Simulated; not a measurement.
How long does CCSD(T) take for CH4AlBO?

CH4AlBO (SMILES [CH3][Al]1[BH][O]1) has 8 atoms, and is taken here as neutral and with spin multiplicity 1. A run at the CCSD(T)/def2-TZVPP level (191 basis functions) needed 44 s, on 2 threads of an Arm Neoverse V1. Every run below took under a minute.

Neighbour distances include: Al–O 1.82 Å, Al–C 1.94 Å, Al–B 2.00 Å, B–O 1.33 Å. Single points, computed with an electronic-structure code. Each one ran with 2 threads of an Arm Neoverse V1.

Method      Basis                       Energy (hartree)  Correlation energy (hartree)  HOMO–LUMO gap (eV)  Dipole (D)  Wall time  Notes
LDA         def2-TZVPP (191 functions)  −380.85336        –                             2.67                –           1.2 s
BLYP-D4     def2-TZVPP (191 functions)  −383.07942        –                             2.78                –           2.1 s
B97M-V      def2-TZVPP (191 functions)  −383.03882        –                             3.13                –           9.5 s
r²SCAN-D4   def2-TZVPP (191 functions)  −383.00275        –                             3.12                2.03        5.0 s      also forces
HSE06-D4    def2-TZVPP (191 functions)  −382.81429        –                             3.85                –           3.0 s
PBE0-D4     def2-TZVPP (191 functions)  −382.82813        –                             4.62                –           2.8 s
r²SCANh-D4  def2-TZVPP (191 functions)  −382.99289        –                             3.82                –           4.7 s
B2PLYP      def2-TZVPP (191 functions)  −382.87983        –                             –                   –           4.9 s      8 frozen orbitals
MP2         def2-QZVPP (361 functions)  −382.38483        −0.62330                      –                   –           16 s       8 frozen orbitals
RPA@PBE     def2-TZVPP (191 functions)  −382.67157        −0.96812                      –                   –           6.0 s      8 frozen orbitals
CCSD(T)     def2-TZVPP (191 functions)  −382.38318        −0.63556                      –                   –           44 s       8 frozen orbitals

With matching settings and hardware, B2PLYP/def2-TZVPP took about 4.0 times as long as LDA/def2-TZVPP, RPA@PBE/def2-TZVPP about 5.0 times and CCSD(T)/def2-TZVPP about 36 times. No ratio to LDA/def2-TZVPP is drawn for r²SCAN-D4/def2-TZVPP or MP2/def2-QZVPP, since the runs differ in settings.

The CCSD(T)/def2-TZVPP run was launched with:
    dft run in.yaml --threads 2 --pin off --events-out ev --progress --plain --max-ram 4352MiB

Times are wall-clock times, each measured once on a host shared with other jobs, which makes it rough. The times of the program are those of a development build of December 2026. Unless noted, its times include a search for a lower state from other starts. Results belong to these settings; their convergence is not shown here.
